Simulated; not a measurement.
# What PBE and CCSD(T) cost for Se2

Se2 has 2 atoms, and is taken here with a charge of +1 and with spin multiplicity 6, which need not be its ground state. A run at the CCSD(T)/def2-QZVPP level (178 basis functions) finished in 65 s, on 1 thread of an Arm Neoverse V1. Every run below took under five minutes.

Neighbour distances: Se–Se 2.31 Å. Single points, computed with an electronic-structure code. Settings: def2-QZVPP (178 functions). Each one ran with 1 thread of an Arm Neoverse V1.

| Method | Energy (hartree) | Correlation energy (hartree) | Wall time | Notes |
| --- | --- | --- | --- | --- |
| BLYP | −4802.77740 | – | 16 s | unrestricted |
| PBE | −4801.97937 | – | 14 s | unrestricted |
| B97M-V | −4801.81279 | – | 27 s | unrestricted |
| r²SCAN | −4802.67095 | – | 16 s | unrestricted |
| HF | −4799.37366 | – | 15 s | unrestricted |
| B3LYP | −4802.76089 | – | 13 s | unrestricted |
| PBE0 | −4802.13114 | – | 12 s | unrestricted |
| ωB97M-V | −4802.42551 | – | 31 s | unrestricted |
| B2PLYP | −4801.87002 | – | 21 s | 28 frozen orbitals; unrestricted |
| CCSD(T) | −4799.62414 | −0.25748 | 65 s | 28 frozen orbitals; restricted open-shell |

No ratio to PBE is drawn for the higher levels, because of different settings or searches for a lower state.

The CCSD(T) run was launched with `dft run in.yaml --threads 1 --pin off --events-out ev --progress --plain --max-ram 2393MiB`.

Each time is the wall time of a single run on a shared host, where other jobs can slow it. The times of the program are those of a development build of December 2026. Unless noted, its times include a search for a lower state from other starts. The results hold for the settings shown, and need not be converged.
